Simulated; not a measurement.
# C4H5BrN2S: results and run times by method

C4H5BrN2S (SMILES BrCCc1cnsn1) has 13 atoms, and is taken here as neutral and with spin multiplicity 1. A run at the CCSD(T)/def2-SVP level (159 basis functions) took 59 s, on 4 threads of an Arm Neoverse V1. Every run below took under five minutes.

Neighbour distances include: C–Br 1.95 Å, N–S 1.64 Å, C–N 1.31 to 1.32 Å, C–C 1.43 to 1.52 Å. Single points, run with an electronic-structure code. Hardware for each run: 4 threads of an Arm Neoverse V1.

| Method | Basis | Energy (hartree) | Correlation energy (hartree) | Wall time | Notes |
| --- | --- | --- | --- | --- | --- |
| MP2 | def2-TZVPP (346 functions) | −3234.82320 | −1.50774 | 15 s | 20 frozen orbitals |
| CCSD(T) | def2-SVP (159 functions) | −3233.86620 | −1.31715 | 59 s | 20 frozen orbitals |

No ratio is drawn from the two times, since the runs differ in settings.

Another geometry was used too. Neighbour distances include: C–Br 1.95 Å, N–S 1.62 Å, C–N 1.31 to 1.32 Å, C–C 1.41 to 1.52 Å. Single point, run with an electronic-structure code. Settings: def2-SVP (159 functions); no search from other starts. r²SCAN-D4 took 2.5 s on 4 threads of an Arm Neoverse V1. Result: energy −3236.45705 hartree.

The CCSD(T)/def2-SVP run was launched with `dft run input.yaml --threads 4 --pin off --max-ram 7830MiB --events-out events.jsonl --progress --plain --runs-dir runs`.

Times are wall-clock times, each measured once on a shared host, where other jobs can slow it. The times of the program are those of a development build of December 2026. Unless noted, its times include a search for a lower state from other starts. Results belong to these settings; their convergence is not shown here.
